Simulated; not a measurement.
# Timings for AlGeNH5F: HF and r²SCAN

AlGeNH5F (SMILES [F][AlH2-][NH2+][GeH]) has 9 atoms, and is taken here as neutral and with spin multiplicity 1. A run at the r²SCAN-D4/def2-SVP level (103 basis functions) finished in 1.9 s, on 2 threads of an Arm Neoverse V1. Every run below took under ten seconds.

Neighbour distances include: Ge–N 2.00 Å, Al–F 1.72 Å, Al–N 2.03 Å, Ge–H 1.62 Å. Single points, run with an electronic-structure code. Hardware for each run: 2 threads of an Arm Neoverse V1.

| Method | Basis | Energy (hartree) | Wall time | Notes |
| --- | --- | --- | --- | --- |
| r²SCAN-D4 | def2-SVP (103 functions) | −2476.56021 | 1.9 s | no search from other starts |
| HF | STO-3G (42 functions) | −2445.52039 | 0.22 s |  |

No cost ratio is given, since the runs differ in settings.

The r²SCAN-D4/def2-SVP run was launched with `dft run input.yaml --threads 2 --pin off --max-ram 4350MiB --events-out events.jsonl --progress --plain --runs-dir runs`.

Each time is the wall time of a single run on a host shared with other jobs, which makes it rough. The program was a development build of December 2026, and later builds may differ in speed. Unless noted, its times include a search for a lower state from other starts. Results belong to these settings; their convergence is not shown here.
